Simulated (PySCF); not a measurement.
# BiBr2 at 4 levels of theory: results, times and hardware

BiBr2 has 3 atoms, and is taken here with a charge of +1 and with spin multiplicity 1. A run at the TPSSh level (90 basis functions) needed 3.7 s in PySCF, on 2 threads of an Arm Neoverse V1, building on an earlier run. Every run below took under ten seconds.

Neighbour distances: Bi–Br 2.55 Å. Single points with forces, computed with PySCF 2.14.0. Settings: Bi def2-SVP with ECP60, Br def2-SVP (90 functions); density fitting; started from an earlier run. Each one ran with 2 threads of an Arm Neoverse V1.
- BP86: 2.8 s; energy −5362.81680 hartree, HOMO–LUMO gap 1.91 eV
- HF: 2.3 s; energy −5357.55329 hartree, HOMO–LUMO gap 8.99 eV
- TPSSh: 3.7 s; energy −5361.88256 hartree, HOMO–LUMO gap 2.72 eV
- ωB97X: 4.9 s; energy −5362.19067 hartree, HOMO–LUMO gap 7.67 eV

No ratio to BP86 is drawn for TPSSh or ωB97X, because of a start from an earlier run.

The TPSSh run was launched with `OMP_NUM_THREADS=2 python run.py`.

Each time is the wall time of a single run on a shared host, where other jobs can slow it. Results belong to these settings; their convergence is not shown here.
